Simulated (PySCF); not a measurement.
# Timings for C4H9O: PBE, MP2 and more

C4H9O (SMILES C[CH]CCO) has 14 atoms, and is taken here as neutral and with spin multiplicity 2. A run at the MP2/def2-SVP level (115 basis functions) took 40 s in PySCF, on 1 thread of an Arm Neoverse V1. Every run below took under ten minutes.

Neighbour distances: C–O 1.40 Å, C–C 1.48 to 1.55 Å, O–H 0.96 Å, C–H 1.08 to 1.10 Å. Single points with forces, run with PySCF 2.14.0. Settings: unrestricted. Each run used 1 thread of an Arm Neoverse V1.

| Method | Basis | Energy (hartree) | Correlation energy (hartree) | Dipole (D) | Wall time | Notes |
| --- | --- | --- | --- | --- | --- | --- |
| PBE | aug-cc-pVDZ (196 functions) | −232.72281 | – | 1.54 | 4.9 min |  |
| HF | def2-SVP (115 functions) | −231.35107 | – | 1.79 | 16 s |  |
| B3LYP | 6-31G* (93 functions) | −232.99418 | – | 1.59 | 84 s | Cartesian functions |
| PBE0 | def2-SVP (115 functions) | −232.55381 | – | 1.58 | 1.9 min |  |
| MP2 | def2-SVP (115 functions) | −232.08184 | −0.73078 | – | 40 s | 5 frozen orbitals |

At the same numerical settings on the same kind of machine, MP2/def2-SVP took about 0.36 times as long as PBE0/def2-SVP. A ratio under one can come from fewer iterations or a quieter host.

The MP2/def2-SVP run was launched with `OMP_NUM_THREADS=1 python input.py`.

Each time is the wall time of a single run on a shared host, where other jobs can slow it. The results hold for the settings shown, and need not be converged.
